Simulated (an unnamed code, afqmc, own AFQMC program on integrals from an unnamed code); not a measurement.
# AFQMC/HF for AlSiH

AlSiH has 3 atoms, and is taken here as neutral and with spin multiplicity 3, which need not be its ground state. A run at the AFQMC/HF/cc-pVTZ level (82 basis functions) finished in afqmc, on one NVIDIA H100 GPU and 2 threads of an AMD EPYC 7R13 (Zen 3), building on an earlier run.

Neighbour distances: Al–Si 2.39 Å, Si–H 1.60 Å. The geometry need not be a minimum. Single points, run with the unnamed code.

| Method | Basis | Energy (hartree) | Correlation energy (hartree) | Wall time | Hardware | Notes |
| --- | --- | --- | --- | --- | --- | --- |
| PBE | cc-pVDZ (41 functions) | −532.14877 | – | 1.1 s | 1 thread, Arm Neoverse V1 | unrestricted |
| r²SCAN | cc-pVDZ (41 functions) | −532.37420 | – | 3.1 s | 1 thread, Arm Neoverse V1 | unrestricted |
| HF | cc-pVDZ (41 functions) | −531.35742 | – | 0.42 s | 1 thread, Arm Neoverse V1 | unrestricted |
| B3LYP | cc-pVDZ (41 functions) | −532.47021 | – | 1.5 s | 1 thread, Arm Neoverse V1 | unrestricted |
| PBE0 | cc-pVDZ (41 functions) | −532.19669 | – | 1.7 s | 1 thread, Arm Neoverse V1 | unrestricted |
| ωB97M-V | cc-pVDZ (41 functions) | −532.39144 | – | 7.5 s | 1 thread, Arm Neoverse V1 | unrestricted |
| PBE-QIDH | cc-pVDZ (41 functions) | −532.00225 | – | 1.5 s | 1 thread, Arm Neoverse V1 | 10 frozen orbitals; unrestricted |
| MP2 | cc-pVDZ (41 functions) | −531.47807 | −0.12888 | 0.78 s | 1 thread, AMD EPYC 7B13 (Zen 3) | 10 frozen orbitals; restricted open-shell |
| RPA@PBE | cc-pVDZ (41 functions) | −531.60150 | −0.26140 | 1.5 s | 1 thread, Arm Neoverse V1 | 10 frozen orbitals; unrestricted |
| SC-NEVPT2(4,4) | cc-pVDZ (41 functions) | −531.47967 | – | 1.7 s | 1 thread, Arm Neoverse V1 | frozen core; restricted open-shell |
| CCSD(T) | cc-pVDZ (41 functions) | −531.51689 | −0.15947 | 1.5 s | 1 thread, Arm Neoverse V1 | 10 frozen orbitals; unrestricted |
| CCSD(T) | def2-QZVPP (170 functions) | −531.57620 | −0.19467 | 12 s | 4 threads, Arm Neoverse V1 | 10 frozen orbitals; unrestricted |
| CCSDT | 6-31G (28 functions) | −531.38193 | −0.09447 | 6.5 s | 1 thread, Intel Xeon Platinum 8259CL (Cascade Lake) | 10 frozen orbitals; unrestricted; also forces |
| CCSDT(Q) | cc-pVDZ (41 functions) | −531.51897 | −0.16155 | 9.5 s | 1 thread, Arm Neoverse V1 | 10 frozen orbitals; unrestricted |
| CCSDTQ | cc-pVDZ (41 functions) | −531.51899 | −0.16157 | 36 s | 1 × NVIDIA H100 + 1 thread, AMD EPYC 7R13 (Zen 3) | 10 frozen orbitals; unrestricted |
| full CI | 6-31G (28 functions) | −531.38217 | – | 25 s | 1 thread, Arm Neoverse V1 | 10 frozen orbitals; restricted open-shell |

No ratio to PBE/cc-pVDZ is drawn for the higher levels, because of different hardware or settings or searches for a lower state. CCSDTQ/cc-pVDZ lies 2.10 millihartree below CCSD(T)/cc-pVDZ.

The geometry is the same as above. Single point, run with afqmc (an in-house AFQMC program). Settings: cc-pVTZ (82 functions); unrestricted; 8 correlated electrons; integrals made beforehand; AFQMC/HF (phaseless, with the HF trial state; statistical error 0.85 millihartree) on one NVIDIA H100 GPU and 2 threads of an AMD EPYC 7R13 (Zen 3). Result: energy −531.56223 hartree.

The AFQMC/HF/cc-pVTZ run was launched with `afqmc ham --method phaseless --trial hf --walkers 1400 --populations 20 --least-time 40 --time-step 0.005 --steps-per-block 20 --equilibration-blocks 112 --max-blocks 4000 --target-error 0.0008500000000000001 --factor-cut 1e-05 --start spin_pure --seed 1007 --taylor-order 6`.

Times are wall-clock times, each measured once on a shared host, where other jobs can slow it. Other jobs may have used the GPU too. The times of the unnamed code are those of a development build of December 2026. Unless noted, its times include a search for a lower state from other starts. Results belong to these settings; their convergence is not shown here.
